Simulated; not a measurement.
# What PBE and CCSD(T) cost for GeTe2

GeTe2 has 3 atoms, and is taken here with a charge of −1 and with spin multiplicity 2. A run at the CCSD(T)/def2-SVPD level (108 basis functions) finished in 25 s, on 4 threads of an Arm Neoverse N1, building on an earlier run. Every run below took under a minute.

Neighbour distances: Ge–Te 2.46 Å. Single points, computed with an electronic-structure code. Settings: unrestricted; no search from other starts. Each run used 4 threads of an Arm Neoverse N1.

| Method | Basis | Energy (hartree) | Correlation energy (hartree) | Wall time | Notes |
| --- | --- | --- | --- | --- | --- |
| BLYP-D4 | def2-TZVPD (172 functions) | −2613.17605 | – | 6.5 s | core potential; started from an earlier run |
| PBE-D4 | def2-TZVPD (172 functions) | −2612.88825 | – | 4.9 s | core potential; started from an earlier run |
| r²SCAN-D4 | def2-TZVPD (172 functions) | −2613.40799 | – | 13 s | core potential; started from an earlier run; also forces |
| HF | STO-3G (72 functions) | −15146.00955 | – | 2.0 s |  |
| LC-ωPBE | def2-TZVPD (172 functions) | −2612.96476 | – | 8.5 s | core potential; started from an earlier run |
| PBE0-D4 | def2-TZVPD (172 functions) | −2612.96841 | – | 9.0 s | core potential; started from an earlier run |
| r²SCANh-D4 | def2-TZVPD (172 functions) | −2613.37668 | – | 15 s | core potential; started from an earlier run |
| PBE-QIDH | def2-TZVPD (172 functions) | −2612.30415 | – | 13 s | 17 frozen orbitals; core potential; started from an earlier run |
| MP2 | def2-TZVPD (172 functions) | −2610.65589 | −1.15021 | 8.0 s | 17 frozen orbitals; core potential; started from an earlier run |
| RPA@PBE | def2-TZVPD (172 functions) | −2610.95236 | −1.50377 | 11 s | 17 frozen orbitals; core potential; started from an earlier run |
| CCSD(T) | def2-SVPD (108 functions) | −2609.71134 | −0.48648 | 25 s | 17 frozen orbitals; core potential; started from an earlier run |

No ratio to PBE-D4/def2-TZVPD is drawn for the higher levels, because of different settings or a start from an earlier run. The highest filled level lies above zero in at least one run, where the extra charge is then held only by the finite basis.

The CCSD(T)/def2-SVPD run was launched with `dft run in.yaml --threads 4 --pin off --events-out ev --progress --plain --max-ram 3916MiB`.

Each time is the wall time of a single run on a shared host, where other jobs can slow it. The times of the program are those of a development build of December 2026. Results belong to these settings; their convergence is not shown here.
